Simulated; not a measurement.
# Li3H3O3: results and run times by method

Li3H3O3 has 9 atoms, and is taken here as neutral and with spin multiplicity 3, which need not be its ground state. A run at the PBE0-D4/def2-TZVP level (153 basis functions) finished in 6.5 s, on 4 threads of an Arm Neoverse V1. Every run below took under ten seconds.

Neighbour distances: Li–O 1.76 Å, Li–Li 2.78 Å, O–H 0.96 Å. Single points, computed with an electronic-structure code. Settings: def2-TZVP (153 functions); unrestricted; no search from other starts. Hardware for each run: 4 threads of an Arm Neoverse V1.
- PBE-D4 (started from an earlier run): 2.6 s; energy −249.91849 hartree
- r²SCAN-D4 (started from an earlier run): 6.0 s; energy −250.08385 hartree
- PBE0-D4: 6.5 s; energy −249.89689 hartree

No ratio to PBE-D4 is drawn for r²SCAN-D4 or PBE0-D4, because of different settings or a start from an earlier run.

The PBE0-D4 run was launched with `dft run in.yaml --threads 4 --pin off --events-out ev --progress --plain --max-ram 3916MiB`.

Each time is the wall time of a single run on a host shared with other jobs, which makes it rough. The times of the program are those of a development build of December 2026. Results belong to these settings; their convergence is not shown here.
